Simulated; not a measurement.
# How long does HSE06 take for Si24AsO46?

The system is a supercell of composition Si24AsO46 with a charge of −1 per cell. A run at the HSE06 level (71 atoms, 1×1×1 k mesh) took 18 s, on one NVIDIA H100 GPU and 4 threads of an AMD EPYC 7R13 (Zen 3). Every run below took under a minute.

Cell: 71 atoms, edges of 9.902, 9.902 and 10.886 Å, angles of 90°, 90° and 120°, 13.02 Å³ per atom. Single points with forces, populations and analysis of states, computed with an electronic-structure code. Settings: no spin polarisation. Each one ran with one NVIDIA H100 GPU and 4 threads of an AMD EPYC 7R13 (Zen 3).

| Method | Basis | k mesh | Gap (eV) | Largest force (eV/Å) | Wall time | Notes |
| --- | --- | --- | --- | --- | --- | --- |
| PBE | PAW, 420 eV | 1×1×1 shifted | 3.13 | 0.121 | 3.8 s | symmetry off |
| PBEsol | PAW, 420 eV | 1×1×1 | 2.43 | 0.070 | 3.3 s |  |
| r²SCAN | PAW, 500 eV | 1×1×1 shifted | 3.53 | 0.376 | 5.7 s | symmetry off |
| HSE06 | PAW, 420 eV | 1×1×1 | 3.61 | 0.486 | 18 s |  |

No ratio to PBE is drawn for r²SCAN or HSE06, since the runs differ in settings. The gap is 1.18 eV wider with HSE06 than with PBEsol.

The HSE06 run was launched with `dft run in.yaml --threads 4 --pin off --max-ram 42750MiB --runs-dir r --events-out ev --progress --plain --backend cuda --devices 0, --max-vram 37GiB`.

Each time is the wall time of a single run on a host shared with other jobs, which makes it rough. Other jobs may have used the GPU too. The times of the program are those of a development build of December 2026. Gaps lie between the cell's highest filled and lowest empty level on the k mesh. The 1×1×1 mesh is coarse, and a denser one would cost more. The results hold for the settings shown, and need not be converged.
